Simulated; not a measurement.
# The cost of calculations on C4H4BFSe

C4H4BFSe (SMILES Bc1cc(F)c[se]1) has 11 atoms, and is taken here as neutral and with spin multiplicity 1. A run at the CCSD(T)/def2-SVP level (136 basis functions) took 83 s, on 2 threads of an Intel Xeon at 2.5 GHz (Skylake/Cascade Lake). Every run below took under five minutes.

Neighbour distances include: C–Se 1.85 to 1.90 Å, C–F 1.34 Å, C–C 1.38 to 1.42 Å, B–C 1.52 Å. Single points, run with an electronic-structure code. Each run used 2 threads of an Intel Xeon at 2.5 GHz (Skylake/Cascade Lake).
- MP2 (def2-TZVPP, 290 functions; 15 frozen orbitals): 37 s; energy −2679.07766 hartree, correlation energy −1.24807 hartree
- CCSD(T) (def2-SVP, 136 functions; 15 frozen orbitals): 83 s; energy −2678.29725 hartree, correlation energy −1.08957 hartree

No ratio is drawn from the two times, since the runs differ in settings.

Another geometry was used too. Neighbour distances include: C–Se 1.84 to 1.89 Å, C–F 1.34 Å, C–C 1.37 to 1.40 Å, B–C 1.52 Å. Single point, run with an electronic-structure code. Settings: def2-SVP (136 functions); no search from other starts. r²SCAN-D4 took 6.0 s on 2 threads of an Intel Xeon at 2.5 GHz (Skylake/Cascade Lake). Result: energy −2680.38372 hartree, HOMO–LUMO gap 3.36 eV.

The CCSD(T)/def2-SVP run was launched with `dft run input.yaml --threads 2 --pin off --max-ram 5220MiB --events-out events.jsonl --progress --plain --runs-dir runs`.

Each time is the wall time of a single run on a shared host, where other jobs can slow it. The program was a development build of December 2026, and later builds may differ in speed. Unless noted, its times include a search for a lower state from other starts. The results hold for the settings shown, and need not be converged.
